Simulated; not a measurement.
# How long does CCSD(T) take for C2H5BCl?

C2H5BCl has 9 atoms, and is taken here with a charge of +1 and with spin multiplicity 1. A run at the CCSD(T)/def2-TZVPP level (205 basis functions) finished in 51 s, on 2 threads of an AMD EPYC 7B13 (Zen 3). Every run below took under a minute.

Neighbour distances include: C–Cl 1.63 to 1.83 Å, B–C 1.39 Å, Cl–H 1.32 Å, C–H 1.08 Å. Single points, computed with an electronic-structure code. Settings: def2-TZVPP (205 functions). Each run used 2 threads of an AMD EPYC 7B13 (Zen 3).
- PBE-D4: 1.9 s; energy −563.42892 hartree
- r²SCAN-D4: 3.4 s; energy −563.65841 hartree
- B3LYP-D4: 2.3 s; energy −563.78462 hartree
- PBE0-D4: 2.4 s; energy −563.46769 hartree, HOMO–LUMO gap 4.20 eV
- ωB97M-V: 6.5 s; energy −563.66036 hartree
- CCSD(T) (8 frozen orbitals): 51 s; energy −563.00683 hartree, correlation energy −0.70813 hartree

At the same numerical settings on the same kind of machine, r²SCAN-D4 took about 1.8 times as long as PBE-D4, ωB97M-V about 3.5 times and CCSD(T) about 27 times.

The CCSD(T) run was launched with `dft run in.yaml --threads 2 --pin off --events-out ev --progress --plain --max-ram 4352MiB`.

Each time is the wall time of a single run on a host shared with other jobs, which makes it rough. The program was a development build of December 2026, and later builds may differ in speed. Unless noted, its times include a search for a lower state from other starts. The results hold for the settings shown, and need not be converged.
